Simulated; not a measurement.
# MoPt3 at 2 levels of theory: results, times and hardware

The system is a crystal of composition MoPt3. A relaxation of cell and atoms at the r²SCAN level (4 atoms, 6×6×6 k mesh) needed 25 s, on 4 threads of an Intel Xeon Platinum 8259CL (Cascade Lake).

Starting cell: 4 atoms, space group R-3m, edges of 9.368 Å, angles of 17.2°, 15.67 Å³ per atom. Relaxations of cell and atoms, run with an electronic-structure code. Settings: no spin polarisation.
- PBE (plane waves to 420 eV with PAW; 18×18×18 mesh): 6.3 min on 1 thread of an Arm Neoverse V1; relaxed volume 15.59 Å³/atom, no gap
- r²SCAN (plane waves to 500 eV with PAW; 6×6×6 mesh): 25 s on 4 threads of an Intel Xeon Platinum 8259CL (Cascade Lake); relaxed volume 15.23 Å³/atom, no gap

No cost ratio is given, since the runs differ in hardware and settings.

The r²SCAN run was launched with `dft run input.yaml --threads 4 --pin off --max-ram 10240MiB --backend cpu --events-out ev --progress --plain --runs-dir out`.

Each time is the wall time of a single run on a host shared with other jobs, which makes it rough. The program was a development build of December 2026, and later builds may differ in speed. The results hold for the settings shown, and need not be converged.
